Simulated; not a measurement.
C4H9FGeO at 2 levels of theory: results, times and hardware

C4H9FGeO (SMILES COC(F)=[C](C)[GeH3]) has 16 atoms, and is taken here as neutral and with spin multiplicity 1. A run at the r²SCAN-D4/def2-SVP level (161 basis functions) took 2.2 s, on 4 threads of an Arm Neoverse V2. Every run below took under ten seconds.

Neighbour distances include: Ge–C 1.94 Å, C–F 1.35 Å, C–O 1.35 to 1.41 Å, C–C 1.32 to 1.50 Å. Single points, run with an electronic-structure code. Each run used 4 threads of an Arm Neoverse V2.

Method     Basis                     Energy (hartree)  Wall time  Notes
r²SCAN-D4  def2-SVP (161 functions)  −2409.17419       2.2 s      no search from other starts
HF         STO-3G (57 functions)     −2378.49148       0.24 s

No cost ratio is given, since the runs differ in settings.

The r²SCAN-D4/def2-SVP run was launched with:
    dft run input.yaml --threads 4 --pin off --max-ram 7830MiB --events-out events.jsonl --progress --plain --runs-dir runs

Each time is the wall time of a single run on a host shared with other jobs, which makes it rough. The program was a development build of December 2026, and later builds may differ in speed. Unless noted, its times include a search for a lower state from other starts. The results hold for the settings shown, and need not be converged.
